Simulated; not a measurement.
# How long does CCSD(T) take for AlSiH6O2F2?

AlSiH6O2F2 has 12 atoms, and is taken here as neutral and with spin multiplicity 2. A run at the CCSD(T)/def2-TZVPP level (292 basis functions) needed 23 s, on one NVIDIA H100 GPU and 5 threads of an AMD EPYC 7R13 (Zen 3).

Neighbour distances include: Al–F 1.66 Å, Si–O 1.68 Å, Al–O 1.84 to 1.86 Å, Si–H 1.48 Å. No bond of normal length joins AlSiH6O2F and F, which come within 1.20 Å. The geometry comes from a search for a transition state. Single points, computed with an electronic-structure code. Settings: unrestricted.

| Method | Basis | Energy (hartree) | Correlation energy (hartree) | Wall time | Hardware | Notes |
| --- | --- | --- | --- | --- | --- | --- |
| BLYP-D4 | def2-TZVPP (292 functions) | −885.99836 | – | 7.0 s | 5 threads, AMD EPYC 7R13 (Zen 3) |  |
| PBE-D4 | def2-TZVPP (292 functions) | −885.38839 | – | 7.0 s | 5 threads, AMD EPYC 7R13 (Zen 3) |  |
| B97M-V | def2-TZVPP (292 functions) | −885.75797 | – | 15 s | 5 threads, AMD EPYC 7R13 (Zen 3) |  |
| r²SCAN-D4 | def2-TZVPP (292 functions) | −885.82336 | – | 9.5 s | 5 threads, AMD EPYC 7R13 (Zen 3) |  |
| HF | STO-3G (44 functions) | −871.92443 | – | 0.40 s | 5 threads, AMD EPYC 7R13 (Zen 3) |  |
| B3LYP-D4 | def2-TZVPP (292 functions) | −886.08911 | – | 11 s | 5 threads, AMD EPYC 7R13 (Zen 3) |  |
| PBE0-D4 | def2-TZVPP (292 functions) | −885.43835 | – | 11 s | 5 threads, AMD EPYC 7R13 (Zen 3) |  |
| ωB97M-V | def2-TZVPP (292 functions) | −885.87663 | – | 17 s | 5 threads, AMD EPYC 7R13 (Zen 3) |  |
| PBE-QIDH | def2-TZVPP (292 functions) | −885.22294 | – | 15 s | 5 threads, AMD EPYC 7R13 (Zen 3) | 14 frozen orbitals |
| MP2 | def2-QZVPP (548 functions) | −884.66779 | −1.32669 | 9.5 s | 1 × NVIDIA H100 + 5 threads, AMD EPYC 7R13 (Zen 3) | 14 frozen orbitals |
| RPA@PBE | def2-TZVPP (292 functions) | −885.13817 | −1.91879 | 11 s | 5 threads, AMD EPYC 7R13 (Zen 3) | 14 frozen orbitals |
| CCSD(T) | def2-TZVPP (292 functions) | −884.59273 | −1.28586 | 23 s | 1 × NVIDIA H100 + 5 threads, AMD EPYC 7R13 (Zen 3) | 14 frozen orbitals |

No ratio to PBE-D4/def2-TZVPP is drawn for the higher levels, because of different hardware or settings or searches for a lower state. A busy host probably lengthened the runs of BLYP-D4/def2-TZVPP, PBE-D4/def2-TZVPP and CCSD(T)/def2-TZVPP.

Neighbour distances at the start include: Al–F 1.68 Å, Si–O 1.66 Å, Al–O 1.76 to 1.96 Å, Si–H 1.48 to 1.50 Å. No bond of normal length joins AlSiH5O2F and HF, which come within 1.43 Å. Geometry optimisation, run with an electronic-structure code. Settings: def2-TZVP (234 functions); unrestricted. PBE0-D4 took 51 s on one NVIDIA H100 GPU and 5 threads of an AMD EPYC 7R13 (Zen 3). Result: energy −885.43762 hartree, dipole 2.71 D.

A busy host probably lengthened the run of PBE0-D4.

The CCSD(T)/def2-TZVPP run was launched with `dft run in.yaml --threads 5 --pin off --events-out ev --progress --plain --max-ram 66560MiB --backend cuda --devices 0, --max-vram 37GiB`.

Times are wall-clock times, each measured once on a shared host, where other jobs can slow it. Other jobs may have used the GPU too. The times of the program are those of a development build of December 2026. Unless noted, its times include a search for a lower state from other starts. Results belong to these settings; their convergence is not shown here.
